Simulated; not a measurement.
# What PBE and PBE0 cost for C4H2CoO4P

C4H2CoO4P has 12 atoms, and is taken here with a charge of −1 and with spin multiplicity 2. A run at the PBE0-D4/def2-TZVPD level (417 basis functions) finished in 15 s, on one NVIDIA H100 GPU and 2 threads of an AMD EPYC 7R13 (Zen 3). Every run below took under a minute.

Neighbour distances: Co–P 2.39 Å, Co–C 1.77 to 1.79 Å, C–O 1.15 Å, P–H 1.43 Å. Single points, computed with an electronic-structure code. Settings: def2-TZVPD (417 functions); unrestricted; no search from other starts. Hardware for each run: one NVIDIA H100 GPU and 2 threads of an AMD EPYC 7R13 (Zen 3).
- PBE-D4 (started from an earlier run): 9.5 s; energy −2178.16269 hartree
- r²SCAN-D4 (started from an earlier run): 7.5 s; energy −2178.74231 hartree
- PBE0-D4: 15 s; energy −2178.09489 hartree

No ratio to PBE-D4 is drawn for r²SCAN-D4 or PBE0-D4, because of different settings or a start from an earlier run. The highest filled level lies above zero in at least one run, where the extra charge is then held only by the finite basis.

The PBE0-D4 run was launched with `dft run in.yaml --threads 2 --pin off --events-out ev --progress --plain --max-ram 32768MiB --backend cuda --devices 0, --max-vram 18GiB`.

Times are wall-clock times, each measured once on a host shared with other jobs, which makes it rough. Other jobs may have used the GPU too. The program was a development build of December 2026, and later builds may differ in speed. The results hold for the settings shown, and need not be converged.
